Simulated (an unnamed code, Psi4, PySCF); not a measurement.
# The cost of calculations on C2H3N

C2H3N has 6 atoms, and is taken here as neutral and with spin multiplicity 1. A run at the CCSD(T)/def2-TZVPP level (135 basis functions) needed 9.5 s in the unnamed code, on 2 threads of an Arm Neoverse V1.

Neighbour distances: C–N 1.16 to 1.41 Å, C–H 1.09 Å. Single points, run with the unnamed code. Each one ran with 2 threads of an Arm Neoverse V1.

| Method | Basis | Energy (hartree) | Correlation energy (hartree) | HOMO–LUMO gap (eV) | Wall time | Notes |
| --- | --- | --- | --- | --- | --- | --- |
| LDA | def2-TZVPP (135 functions) | −131.58238 | – | – | 0.60 s |  |
| PBE-D4 | def2-TZVPP (135 functions) | −132.59848 | – | – | 0.90 s |  |
| B97M-V | def2-TZVPP (135 functions) | −132.75887 | – | – | 3.7 s |  |
| r²SCAN-D4 | def2-TZVPP (135 functions) | −132.68535 | – | – | 1.6 s |  |
| HF | STO-3G (18 functions) | −130.23177 | – | – | 0.10 s |  |
| B3LYP-D4 | def2-TZVPP (135 functions) | −132.77784 | – | – | 1.1 s |  |
| PBE0-D4 | def2-TZVPP (135 functions) | −132.60598 | – | 9.42 | 1.1 s |  |
| ωB97M-V | def2-TZVPP (135 functions) | −132.71670 | – | – | 3.8 s |  |
| B2PLYP | def2-TZVPP (135 functions) | −132.65835 | – | – | 1.8 s | 3 frozen orbitals |
| MP2 | def2-QZVPP (261 functions) | −132.48725 | −0.53463 | – | 7.5 s | 3 frozen orbitals |
| RPA@PBE | def2-TZVPP (135 functions) | −132.73322 | −0.81415 | – | 1.8 s | 3 frozen orbitals |
| CCSD(T) | def2-TZVPP (135 functions) | −132.49208 | −0.54511 | – | 9.5 s | 3 frozen orbitals |

On like hardware and at like settings, B2PLYP/def2-TZVPP took about 0.49 times as long as B97M-V/def2-TZVPP, RPA@PBE/def2-TZVPP about 0.49 times and CCSD(T)/def2-TZVPP about 2.6 times. A ratio under one can come from fewer iterations or a quieter host. No ratio to B97M-V/def2-TZVPP is drawn for MP2/def2-QZVPP, since the runs differ in settings.

Neighbour distances at the start: C–N 1.16 to 1.41 Å, C–H 1.09 Å. Geometry optimisations, run with the unnamed code.

| Method | Basis | Energy (hartree) | Correlation energy (hartree) | Dipole (D) | Wall time | Hardware | Notes |
| --- | --- | --- | --- | --- | --- | --- | --- |
| PBE-D4 | def2-TZVPP (135 functions) | −132.59894 | – | 3.94 | 46 s | 2 threads, Intel Xeon at 2.5 GHz (Skylake/Cascade Lake) |  |
| r²SCAN-D4 | def2-TZVPP (135 functions) | −132.68541 | – | 3.97 | 60 s | 2 threads, Intel Xeon at 2.5 GHz (Skylake/Cascade Lake) |  |
| B3LYP-D4 | def2-TZVPP (135 functions) | −132.77789 | – | 3.90 | 64 s | 2 threads, Intel Xeon at 2.5 GHz (Skylake/Cascade Lake) |  |
| B2PLYP | def2-TZVPP (135 functions) | −132.65851 | – | – | 2.0 min | 2 threads, Intel Xeon at 2.5 GHz (Skylake/Cascade Lake) | 3 frozen orbitals |
| MP2 | def2-TZVPP (135 functions) | −132.44874 | −0.50316 | – | 32 s | 2 threads, Intel Xeon at 2.5 GHz (Skylake/Cascade Lake) | 3 frozen orbitals |
| CCSD(T) | cc-pV(T+d)Z | −132.48917 | −0.54828 | – | 1.9 min | 4 threads, Arm Neoverse V2 | 3 frozen orbitals |

No ratio to PBE-D4/def2-TZVPP is drawn for the higher levels, because of different hardware or settings or possibly different numbers of steps.

Neighbour distances: C–N 1.16 to 1.41 Å, C–H 1.09 Å. Single points, run with Psi4 1.11. Settings: def2-SVPD (84 functions). Each one ran with 1 thread of an Intel Xeon at 2.5 GHz (Skylake/Cascade Lake).

| Method | Energy (hartree) | Correlation energy (hartree) | HOMO–LUMO gap (eV) | Dipole (D) | Notes |
| --- | --- | --- | --- | --- | --- |
| revPBE | −132.58866 | – | 6.65 | 3.97 | also forces |
| r²SCAN | −132.53706 | – | 7.32 | 4.01 | also forces |
| HF | −131.79976 | – | 15.13 | 3.64 |  |
| TPSSh | −132.63256 | – | 8.08 | 3.92 | also forces |
| DSD-PBEP86 | −132.34803 | – | – | – | 3 frozen orbitals; density fitting for correlation |
| MP2 | −132.22900 | −0.42924 | – | – | 3 frozen orbitals |
| MP3 | −132.24661 | −0.44686 | – | – | 3 frozen orbitals |
| CCSD(T) | −132.27258 | −0.47282 | – | – | 3 frozen orbitals |

MP2 gives 91 % of the correlation energy of CCSD(T).

The geometry is the same as just above. Single points, run with PySCF 2.14.0. Settings: def2-SVPD (84 functions). Each run used 1 thread of an Arm Neoverse V2.

| Method | Energy (hartree) | Correlation energy (hartree) | HOMO–LUMO gap (eV) | Dipole (D) | Notes |
| --- | --- | --- | --- | --- | --- |
| PBE | −132.45289 | – | 6.60 | 4.00 |  |
| r²SCAN | −132.53706 | – | 7.32 | 4.01 |  |
| PBE0 | −132.46128 | – | 9.10 | 3.92 |  |
| B2PLYP | −132.48980 | – | – | – | 3 frozen orbitals |
| CCSD(T) | −132.27258 | −0.47282 | – | – | 3 frozen orbitals |

The CCSD(T)/def2-TZVPP run was launched with `dft run in.yaml --threads 2 --pin off --events-out ev --progress --plain --max-ram 4352MiB`.

Each time is the wall time of a single run on a shared host, where other jobs can slow it. The unnamed code was a development build of December 2026, and later builds may differ in speed. Unless noted, its times include a search for a lower state from other starts. The results hold for the settings shown, and need not be converged.
